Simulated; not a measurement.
# CH4O2SiZn at 11 levels of theory: results, times and hardware

CH4O2SiZn has 9 atoms, and is taken here as neutral and with spin multiplicity 1. A run at the CCSD(T)/def2-TZVPP level (255 basis functions) finished in 2.8 min, on 4 threads of an Arm Neoverse V2.

Neighbour distances include: Zn–Si 2.48 Å, Zn–O 1.90 Å, Zn–C 2.00 Å, Si–O 1.64 to 1.65 Å. Single points, run with an electronic-structure code. Each one ran with 4 threads of an Arm Neoverse V2.

| Method | Basis | Energy (hartree) | Correlation energy (hartree) | HOMO–LUMO gap (eV) | Dipole (D) | Wall time | Notes |
| --- | --- | --- | --- | --- | --- | --- | --- |
| LDA | def2-TZVPP (255 functions) | −2254.52362 | – | 2.38 | – | 1.4 s |  |
| BLYP-D4 | def2-TZVPP (255 functions) | −2260.06936 | – | 2.28 | – | 2.5 s |  |
| B97M-V | def2-TZVPP (255 functions) | −2259.53710 | – | 2.51 | – | 9.0 s |  |
| r²SCAN-D4 | def2-TZVPP (255 functions) | −2259.87953 | – | 2.71 | 2.92 | 4.9 s | also forces |
| HSE06-D4 | def2-TZVPP (255 functions) | −2259.41867 | – | 3.47 | – | 3.6 s |  |
| LC-ωPBE | def2-TZVPP (255 functions) | −2259.56756 | – | 8.69 | – | 2.7 s |  |
| PBE0-D4 | def2-TZVPP (255 functions) | −2259.43579 | – | 4.23 | – | 3.1 s |  |
| PBE-QIDH | def2-TZVPP (255 functions) | −2259.07568 | – | – | – | 6.0 s | 17 frozen orbitals |
| MP2 | def2-QZVPP (461 functions) | −2258.24298 | −1.37069 | – | – | 21 s | 17 frozen orbitals |
| RPA@PBE | def2-TZVPP (255 functions) | −2258.56464 | −1.84693 | – | – | 5.0 s | 17 frozen orbitals |
| CCSD(T) | def2-TZVPP (255 functions) | −2258.10424 | −1.29290 | – | – | 2.8 min | 17 frozen orbitals |

On like hardware and at like settings, PBE-QIDH/def2-TZVPP took about 4.1 times as long as LDA/def2-TZVPP, RPA@PBE/def2-TZVPP about 3.4 times and CCSD(T)/def2-TZVPP about 120 times. No ratio to LDA/def2-TZVPP is drawn for r²SCAN-D4/def2-TZVPP or MP2/def2-QZVPP, since the runs differ in settings.

The CCSD(T)/def2-TZVPP run was launched with `dft run in.yaml --threads 4 --pin off --events-out ev --progress --plain --max-ram 10444MiB`.

Each time is the wall time of a single run on a host shared with other jobs, which makes it rough. The times of the program are those of a development build of December 2026. Unless noted, its times include a search for a lower state from other starts. Results belong to these settings; their convergence is not shown here.
